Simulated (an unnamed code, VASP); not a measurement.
# How long does HSE06 take for Ge8Cl4?

The system is a slab of composition Ge8Cl4. A run at the HSE06 level (12 atoms, 4×3×1 k mesh) needed 2.6 min in the unnamed code, on 7 threads of an Arm Neoverse V2.

Cell: 12 atoms, edges of 4.013, 5.676 and 21.520 Å, angles of 90°. Single point with forces, populations and analysis of states, run with the unnamed code. Settings: plane waves to 420 eV with PAW; a 4×3×1 k mesh; no spin polarisation. HSE06 took 2.6 min on 7 threads of an Arm Neoverse V2. Result: gap 1.55 eV, largest force 0.187 eV/Å.

The cell is the same as above. Single point with forces and stress, computed with VASP 6.6.1. Settings: plane waves to 410 eV with PAW (Cl, Ge_d); a 6×4×1 k mesh; no spin polarisation; PBEsol. Result: gap 0.66 eV, largest force 0.054 eV/Å.

Each time is the wall time of a single run on a shared host, where other jobs can slow it. The times of the unnamed code are those of a development build of December 2026. Gaps lie between the cell's highest filled and lowest empty level on the k mesh. Results belong to these settings; their convergence is not shown here.
